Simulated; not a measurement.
# NaCaSnHS: results and run times by method

NaCaSnHS (SMILES [Na][S]1=[SnH][Ca]1) has 5 atoms, and is taken here as neutral and with spin multiplicity 1. A run at the r²SCAN-D4/def2-SVP level (88 basis functions) finished in 2.3 s, on 2 threads of an Intel Xeon at 2.7 GHz.

Neighbour distances include: Ca–Sn 2.76 Å, Sn–S 2.47 Å, Ca–S 3.08 Å, Na–S 2.51 Å. Single points, computed with an electronic-structure code. Each one ran with 2 threads of an Intel Xeon at 2.7 GHz.
- r²SCAN-D4 (def2-SVP, 88 functions; no search from other starts; core potential): 2.3 s; energy −1452.73870 hartree
- HF (STO-3G, 59 functions): 1.1 s; energy −7186.83245 hartree

No ratio is drawn from the two times, since the runs differ in settings.

The r²SCAN-D4/def2-SVP run was launched with `dft run input.yaml --threads 2 --pin off --max-ram 4350MiB --events-out events.jsonl --progress --plain --runs-dir runs`.

Times are wall-clock times, each measured once on a host shared with other jobs, which makes it rough. The program was a development build of December 2026, and later builds may differ in speed. Unless noted, its times include a search for a lower state from other starts. Results belong to these settings; their convergence is not shown here.
